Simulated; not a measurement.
# C3H4Cl2F2: results and run times by method

C3H4Cl2F2 (SMILES FCC(F)C(Cl)Cl) has 11 atoms, and is taken here as neutral and with spin multiplicity 1. A run at the r²SCAN-D4/def2-SVP level (126 basis functions) needed 3.0 s, on 2 threads of an Arm Neoverse V1. Every run below took under ten seconds.

Neighbour distances: C–Cl 1.78 Å, C–F 1.37 Å, C–C 1.53 Å, C–H 1.09 to 1.10 Å. Single points, run with an electronic-structure code. Hardware for each run: 2 threads of an Arm Neoverse V1.

| Method | Basis | Energy (hartree) | Wall time | Notes |
| --- | --- | --- | --- | --- |
| r²SCAN-D4 | def2-SVP (126 functions) | −1236.05351 | 3.0 s | no search from other starts |
| HF | STO-3G (47 functions) | −1219.76353 | 0.28 s |  |

No ratio is drawn from the two times, since the runs differ in settings.

The r²SCAN-D4/def2-SVP run was launched with `dft run input.yaml --threads 2 --pin off --max-ram 4350MiB --events-out events.jsonl --progress --plain --runs-dir runs`.

Each time is the wall time of a single run on a host shared with other jobs, which makes it rough. The times of the program are those of a development build of December 2026. Unless noted, its times include a search for a lower state from other starts. The results hold for the settings shown, and need not be converged.
